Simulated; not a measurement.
# The cost of calculations on AgCu5

AgCu5 has 6 atoms, and is taken here with a charge of +1 and with spin multiplicity 2. A run at the RPA@PBE/def2-TZVP level (265 basis functions) took 46 s, on 4 threads of an Arm Neoverse V1, building on an earlier run. Every run below took under five minutes.

Neighbour distances: Ag–Cu 2.52 to 2.53 Å, Cu–Cu 2.33 to 2.42 Å. Single points, run with an electronic-structure code. Settings: unrestricted; no search from other starts. Each one ran with 4 threads of an Arm Neoverse V1.

| Method | Basis | Energy (hartree) | Correlation energy (hartree) | Wall time | Notes |
| --- | --- | --- | --- | --- | --- |
| PBE-D4 | def2-SVP (186 functions) | −8347.07294 | – | 13 s | core potential; started from an earlier run; also forces |
| r²SCAN-D4 | def2-SVP (186 functions) | −8348.27141 | – | 28 s | core potential; started from an earlier run |
| HF | STO-3G (117 functions) | −13249.16989 | – | 1.8 min |  |
| B3LYP-D4 | def2-SVP (186 functions) | −8348.57128 | – | 20 s | core potential; started from an earlier run |
| PBE0-D4 | def2-SVP (186 functions) | −8347.04884 | – | 13 s | core potential; started from an earlier run |
| PBE-QIDH | def2-SVP (186 functions) | −8345.24569 | – | 36 s | 45 frozen orbitals; core potential; started from an earlier run |
| RPA@PBE | def2-TZVP (265 functions) | −8343.65153 | −3.31565 | 46 s | 45 frozen orbitals; core potential; started from an earlier run |

No ratio to PBE-D4/def2-SVP is drawn for the higher levels, since the runs differ in settings. ⟨S²⟩ of the unrestricted determinant reaches 6.97, against 0.75 for a pure spin state.

The RPA@PBE/def2-TZVP run was launched with `dft run in.yaml --threads 4 --pin off --events-out ev --progress --plain --max-ram 4787MiB`.

Each time is the wall time of a single run on a host shared with other jobs, which makes it rough. The program was a development build of December 2026, and later builds may differ in speed. Results belong to these settings; their convergence is not shown here.
